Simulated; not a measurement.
# The cost of calculations on C3H8BF

C3H8BF (SMILES BCC(C)F) has 13 atoms, and is taken here as neutral and with spin multiplicity 3, which need not be its ground state. A run at the r²SCAN50/def2-TZVP level (203 basis functions) finished in 8.0 s, on 4 threads of an Arm Neoverse V1.

Neighbour distances include: C–F 1.39 Å, C–C 1.52 Å, B–C 1.57 Å, C–H 1.09 to 1.10 Å. Single point, run with an electronic-structure code. Settings: def2-SVP (110 functions); unrestricted; no search from other starts. r²SCAN-D4 took 4.2 s on 2 threads of an Arm Neoverse V2. Result: energy −243.29892 hartree.

Another geometry was used too. Neighbour distances include: C–F 1.34 Å, C–C 1.57 to 1.69 Å, B–C 1.53 Å, C–H 0.97 to 1.26 Å. The geometry need not be a minimum. Single point, run with an electronic-structure code. Settings: def2-TZVP (203 functions); unrestricted. r²SCAN50 took 8.0 s on 4 threads of an Arm Neoverse V1. Result: energy −243.47524 hartree.

The r²SCAN50/def2-TZVP run was launched with `dft run in.yaml --threads 4 --pin off --events-out ev --progress --plain --max-ram 10444MiB`.

Times are wall-clock times, each measured once on a shared host, where other jobs can slow it. The times of the program are those of a development build of December 2026. Unless noted, its times include a search for a lower state from other starts. Results belong to these settings; their convergence is not shown here.
